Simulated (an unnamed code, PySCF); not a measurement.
What PBE and CCSD(T) cost for C4H10Si

C4H10Si (SMILES C[SiH]1CCC1) has 15 atoms, and is taken here as neutral and with spin multiplicity 1. A run at the CCSD(T)/def2-TZVPP level (306 basis functions) needed 3.5 min in the unnamed code, on 4 threads of an AMD EPYC 9B45 (Zen 5).

Neighbour distances: Si–C 1.87 to 1.89 Å, C–C 1.55 Å, Si–H 1.49 Å, C–H 1.09 Å. Single points, computed with the unnamed code. Each run used 4 threads of an AMD EPYC 9B45 (Zen 5).

Method     Basis                       Energy (hartree)  Correlation energy (hartree)  HOMO–LUMO gap (eV)  Dipole (D)  Wall time  Notes
PBE-D4     def2-TZVPP (306 functions)  −447.63227        –                             6.54                0.63        1.4 s      also forces
r²SCAN-D4  def2-TZVPP (306 functions)  −447.87647        –                             7.21                0.65        2.1 s      also forces
PBE0-D4    def2-TZVPP (306 functions)  −447.69274        –                             8.60                –           1.6 s
ωB97M-V    def2-TZVPP (306 functions)  −447.88519        –                             12.31               0.64        5.5 s      also forces
ωB97X-V    def2-TZVPP (306 functions)  −447.91449        –                             12.85               –           3.7 s
B2PLYP     def2-TZVPP (306 functions)  −447.72273        –                             –                   –           2.8 s      9 frozen orbitals
MP2        def2-QZVPP (598 functions)  −447.17584        −0.87232                      –                   –           20 s       9 frozen orbitals
CCSD(T)    def2-TZVPP (306 functions)  −447.20044        −0.91318                      –                   –           3.5 min    9 frozen orbitals

With matching settings and hardware, r²SCAN-D4/def2-TZVPP took about 1.5 times as long as PBE-D4/def2-TZVPP, and ωB97M-V/def2-TZVPP about 3.9 times. No ratio to PBE-D4/def2-TZVPP is drawn for the other higher levels, since the runs differ in settings.

Another geometry was used too. Neighbour distances: Si–C 1.88 to 1.90 Å, C–C 1.55 Å, Si–H 1.50 Å, C–H 1.10 Å. NMR calculations, computed with PySCF 2.14.0 (with in-house routines). Settings: pcSseg-1 (142 functions); density fitting. Each run used 1 thread of an Arm Neoverse V1.

Method  Mean C shielding (ppm)  Mean H shielding (ppm)  HOMO–LUMO gap (eV)
PBE     165.8                   29.69                   6.76
B3LYP   165.4                   29.96                   8.44

The CCSD(T)/def2-TZVPP run was launched with:
    dft run in.yaml --threads 4 --pin off --events-out ev --progress --plain --max-ram 10444MiB

Times are wall-clock times, each measured once on a host shared with other jobs, which makes it rough. The unnamed code was a development build of December 2026, and later builds may differ in speed. Unless noted, its times include a search for a lower state from other starts. Results belong to these settings; their convergence is not shown here.
